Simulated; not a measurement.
Hf7N7 at 2 levels of theory: results, times and hardware

The system is a slab of composition Hf7N7. A relaxation of the atoms at the r²SCAN level (14 atoms, 11×8×1 k mesh) needed 20 min, on 1 thread of an Intel Xeon 6975P-C (Granite Rapids).

Starting cell: 14 atoms, edges of 3.216, 3.216 and 28.643 Å, angles of 90°. Relaxation of the atoms, run with an electronic-structure code. Settings: plane waves to 420 eV with PAW; a 14×14×1 k mesh; no spin polarisation. PBE took 3.3 min on 3 threads of an Intel Xeon Platinum 8488C (Sapphire Rapids). Result: no gap.

Another structure of this composition, at the start: 14 atoms, edges of 3.200, 4.525 and 24.600 Å, angles of 90°. Relaxation of the atoms, computed with an electronic-structure code. Further output: fields on a grid. Settings: plane waves to 500 eV with PAW; an 11×8×1 k mesh; no spin polarisation. r²SCAN took 20 min on 1 thread of an Intel Xeon 6975P-C (Granite Rapids). Result: no gap.

The r²SCAN run was launched with:
    dft run input.yaml --threads 1 --pin off --max-ram 2560MiB --backend cpu --events-out ev --progress --plain --runs-dir out

Each time is the wall time of a single run on a host shared with other jobs, which makes it rough. The times of the program are those of a development build of December 2026. The results hold for the settings shown, and need not be converged.
